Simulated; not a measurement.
# GaSiH7O: results and run times by method

GaSiH7O has 10 atoms, and is taken here as neutral and with spin multiplicity 1. A run at the CCSD(T)/def2-TZVPP level (219 basis functions) needed 78 s, on 4 threads of an Arm Neoverse V1. Every run below took under five minutes.

Neighbour distances include: Ga–O 2.18 Å, Si–O 1.69 Å, Ga–H 1.57 to 1.58 Å, Si–H 1.47 to 1.48 Å. The geometry need not be a minimum. Single points, run with an electronic-structure code. Each run used 4 threads of an Arm Neoverse V1.

| Method | Basis | Energy (hartree) | Correlation energy (hartree) | HOMO–LUMO gap (eV) | Wall time | Notes |
| --- | --- | --- | --- | --- | --- | --- |
| LDA | def2-TZVPP (219 functions) | −2289.03627 | – | – | 1.0 s |  |
| PBE-D4 | def2-TZVPP (219 functions) | −2293.29870 | – | – | 1.8 s |  |
| B97M-V | def2-TZVPP (219 functions) | −2293.37801 | – | – | 7.5 s |  |
| r²SCAN-D4 | def2-TZVPP (219 functions) | −2293.76111 | – | – | 3.8 s |  |
| HF | STO-3G (39 functions) | −2264.40483 | – | – | 0.15 s |  |
| B3LYP-D4 | def2-TZVPP (219 functions) | −2293.93265 | – | – | 2.1 s |  |
| PBE0-D4 | def2-TZVPP (219 functions) | −2293.37619 | – | 6.82 | 2.5 s |  |
| ωB97M-V | def2-TZVPP (219 functions) | −2293.66662 | – | – | 7.0 s |  |
| B2PLYP | def2-TZVPP (219 functions) | −2293.29625 | – | – | 4.1 s | 15 frozen orbitals |
| MP2 | def2-QZVPP (426 functions) | −2292.14849 | −0.90594 | – | 19 s | 15 frozen orbitals |
| RPA@PBE | def2-TZVPP (219 functions) | −2292.19743 | −1.07191 | – | 3.8 s | 15 frozen orbitals |
| CCSD(T) | def2-TZVPP (219 functions) | −2291.87465 | −0.68620 | – | 78 s | 15 frozen orbitals |

With matching settings and hardware, B2PLYP/def2-TZVPP took about 2.3 times as long as PBE-D4/def2-TZVPP, RPA@PBE/def2-TZVPP about 2.1 times and CCSD(T)/def2-TZVPP about 44 times. No ratio to PBE-D4/def2-TZVPP is drawn for MP2/def2-QZVPP, since the runs differ in settings.

The CCSD(T)/def2-TZVPP run was launched with `dft run in.yaml --threads 4 --pin off --events-out ev --progress --plain --max-ram 9574MiB`.

Each time is the wall time of a single run on a host shared with other jobs, which makes it rough. The program was a development build of December 2026, and later builds may differ in speed. Unless noted, its times include a search for a lower state from other starts. The results hold for the settings shown, and need not be converged.
